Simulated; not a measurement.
# Timings for CH6GeS: PBE, PBE0 and more

CH6GeS has 9 atoms, and is taken here as neutral and with spin multiplicity 3, which need not be its ground state. A run at the PBE0-D4/def2-TZVP level (152 basis functions) finished in 2.5 s, on 2 threads of an AMD EPYC 9R45 (Zen 5). Every run below took under ten seconds.

Neighbour distances: Ge–S 2.24 Å, C–S 1.84 Å, Ge–H 1.55 to 1.56 Å, C–H 1.11 Å. Single points, computed with an electronic-structure code. Settings: def2-TZVP (152 functions); unrestricted; no search from other starts. Each one ran with 2 threads of an AMD EPYC 9R45 (Zen 5).

| Method | Energy (hartree) | Wall time | Notes |
| --- | --- | --- | --- |
| PBE-D4 | −2516.22862 | 1.4 s | started from an earlier run |
| r²SCAN-D4 | −2516.70803 | 3.3 s | started from an earlier run |
| PBE0-D4 | −2516.31877 | 2.5 s |  |

No ratio to PBE-D4 is drawn for r²SCAN-D4 or PBE0-D4, because of different settings or a start from an earlier run.

The PBE0-D4 run was launched with `dft run in.yaml --threads 2 --pin off --events-out ev --progress --plain --max-ram 4352MiB`.

Each time is the wall time of a single run on a host shared with other jobs, which makes it rough. The times of the program are those of a development build of December 2026. Results belong to these settings; their convergence is not shown here.
